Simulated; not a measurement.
# What LDA and CCSD(T) cost for C2H5FOSi

C2H5FOSi has 10 atoms, and is taken here as neutral and with spin multiplicity 1. A run at the CCSD(T)/def2-TZVPP level (236 basis functions) needed 1.9 min, on 4 threads of an Arm Neoverse V1. Every run below took under five minutes.

Neighbour distances include: Si–O 1.68 Å, Si–C 1.87 to 2.27 Å, C–F 1.37 Å, C–O 1.41 Å. Single points, run with an electronic-structure code. Hardware for each run: 4 threads of an Arm Neoverse V1.

| Method | Basis | Energy (hartree) | Correlation energy (hartree) | HOMO–LUMO gap (eV) | Dipole (D) | Wall time | Notes |
| --- | --- | --- | --- | --- | --- | --- | --- |
| LDA | def2-TZVPP (236 functions) | −540.85151 | – | 5.71 | – | 1.1 s |  |
| BLYP-D4 | def2-TZVPP (236 functions) | −543.86464 | – | 5.87 | – | 1.9 s |  |
| B97M-V | def2-TZVPP (236 functions) | −543.78341 | – | 6.48 | – | 9.0 s |  |
| r²SCAN-D4 | def2-TZVPP (236 functions) | −543.76497 | – | 6.54 | 2.48 | 4.4 s | also forces |
| HSE06-D4 | def2-TZVPP (236 functions) | −543.50947 | – | 7.39 | – | 2.7 s |  |
| PBE0-D4 | def2-TZVPP (236 functions) | −543.52841 | – | 8.17 | – | 2.5 s |  |
| r²SCAN0-D4 | def2-TZVPP (236 functions) | −543.72960 | – | 8.62 | – | 4.4 s |  |
| B2PLYP | def2-TZVPP (236 functions) | −543.62017 | – | – | – | 4.5 s | 9 frozen orbitals |
| MP2 | def2-QZVPP (448 functions) | −543.04589 | −1.00686 | – | – | 18 s | 9 frozen orbitals |
| RPA@PBE | def2-TZVPP (236 functions) | −543.44975 | −1.49564 | – | – | 4.7 s | 9 frozen orbitals |
| CCSD(T) | def2-TZVPP (236 functions) | −543.01894 | −1.00054 | – | – | 1.9 min | 9 frozen orbitals |

At the same numerical settings on the same kind of machine, B2PLYP/def2-TZVPP took about 4.1 times as long as LDA/def2-TZVPP, RPA@PBE/def2-TZVPP about 4.2 times and CCSD(T)/def2-TZVPP about 110 times. No ratio to LDA/def2-TZVPP is drawn for r²SCAN-D4/def2-TZVPP or MP2/def2-QZVPP, since the runs differ in settings.

The CCSD(T)/def2-TZVPP run was launched with `dft run in.yaml --threads 4 --pin off --events-out ev --progress --plain --max-ram 10444MiB`.

Each time is the wall time of a single run on a host shared with other jobs, which makes it rough. The times of the program are those of a development build of December 2026. Unless noted, its times include a search for a lower state from other starts. The results hold for the settings shown, and need not be converged.
